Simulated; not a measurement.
# What LDA and r²SCAN cost for Ti8BN6

The system is a supercell of composition Ti8BN6. A run at the r²SCAN level (15 atoms, 4×4×4 k mesh) finished in 19 s, on 4 threads of an Intel Xeon 6975P-C (Granite Rapids).

Cell: 15 atoms, edges of 6.006 Å, angles of 60°, 10.21 Å³ per atom. Single points with forces, run with an electronic-structure code. Settings: a 4×4×4 k mesh; no spin polarisation. Each run used 4 threads of an Intel Xeon 6975P-C (Granite Rapids).
- LDA (plane waves to 420 eV with PAW (an earlier set)): 7.7 s; no gap, largest force 0.350 eV/Å
- PBEsol (plane waves to 420 eV with PAW (an earlier set)): 8.9 s; no gap, largest force 0.202 eV/Å
- r²SCAN (plane waves to 500 eV with PAW (an earlier set)): 19 s; no gap, largest force 0.132 eV/Å

No ratio to LDA is drawn for r²SCAN, since the runs differ in settings.

The r²SCAN run was launched with `dft run input.yaml --threads 4 --pin off --max-ram 9420MiB --backend cpu --events-out ev --progress --plain --runs-dir out`.

Each time is the wall time of a single run on a host shared with other jobs, which makes it rough. The times of the program are those of a development build of December 2026. Results belong to these settings; their convergence is not shown here.
